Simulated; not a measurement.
C2H7BMgO at 2 levels of theory: results, times and hardware

C2H7BMgO (SMILES CB(C)[O][MgH]) has 12 atoms, and is taken here as neutral and with spin multiplicity 3, which need not be its ground state. A run at the PBE0/def2-TZVPD level (249 basis functions) needed 62 s, on 2 threads of an Intel Xeon at 2.5 GHz (Skylake/Cascade Lake). Every run below took under five minutes.

Neighbour distances include: Mg–O 1.81 Å, B–O 1.34 Å, B–C 1.59 Å, Mg–H 1.69 Å. Single point, computed with an electronic-structure code. Settings: def2-TZVPD (249 functions); unrestricted. PBE0 took 62 s on 2 threads of an Intel Xeon at 2.5 GHz (Skylake/Cascade Lake). Result: energy −380.24009 hartree.

Another geometry was used too. Neighbour distances include: Mg–O 1.72 Å, B–O 1.32 Å, B–C 1.61 Å, Mg–H 1.55 Å. Single point, run with an electronic-structure code. Settings: def2-SVP (109 functions); unrestricted; no search from other starts. r²SCAN-D4 took 11 s on 2 threads of an Intel Xeon at 2.5 GHz (Skylake/Cascade Lake). Result: energy −380.14425 hartree.

The PBE0/def2-TZVPD run was launched with:
    dft run input.yaml --threads 2 --pin off --max-ram 4350MiB --events-out events.jsonl --progress --plain --runs-dir runs

Each time is the wall time of a single run on a host shared with other jobs, which makes it rough. The times of the program are those of a development build of December 2026. Unless noted, its times include a search for a lower state from other starts. The results hold for the settings shown, and need not be converged.
